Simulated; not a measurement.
How long does CCSD(T) take for C6H9NO?

C6H9NO (SMILES C=NCC1CCC1=O) has 17 atoms, and is taken here as neutral and with spin multiplicity 1. A run at the CCSD(T)/def2-SVP level (157 basis functions) took 2.7 min, on 2 threads of an Intel Xeon at 2.5 GHz (Skylake/Cascade Lake).

Neighbour distances: C–O 1.20 Å, C–N 1.26 to 1.45 Å, C–C 1.53 to 1.56 Å, C–H 1.10 to 1.11 Å. Single points, run with an electronic-structure code. Each run used 2 threads of an Intel Xeon at 2.5 GHz (Skylake/Cascade Lake).

Method   Basis                       Energy (hartree)  Correlation energy (hartree)  Wall time  Notes
MP2      def2-TZVPP (374 functions)  −363.25298        −1.41270                      74 s       8 frozen orbitals
CCSD(T)  def2-SVP (157 functions)    −362.69356        −1.26217                      2.7 min    8 frozen orbitals

No ratio is drawn from the two times, since the runs differ in settings.

Another geometry was used too. Neighbour distances: C–O 1.20 Å, C–N 1.25 to 1.43 Å, C–C 1.51 to 1.54 Å, C–H 1.08 to 1.10 Å. Single point, computed with an electronic-structure code. Settings: def2-SVP (157 functions); no search from other starts. r²SCAN-D4 took 7.8 s on 2 threads of an Intel Xeon at 2.5 GHz (Skylake/Cascade Lake). Result: energy −363.49227 hartree, HOMO–LUMO gap 4.25 eV.

The CCSD(T)/def2-SVP run was launched with:
    dft run input.yaml --threads 2 --pin off --max-ram 5220MiB --events-out events.jsonl --progress --plain --runs-dir runs

Times are wall-clock times, each measured once on a shared host, where other jobs can slow it. The times of the program are those of a development build of December 2026. Unless noted, its times include a search for a lower state from other starts. Results belong to these settings; their convergence is not shown here.
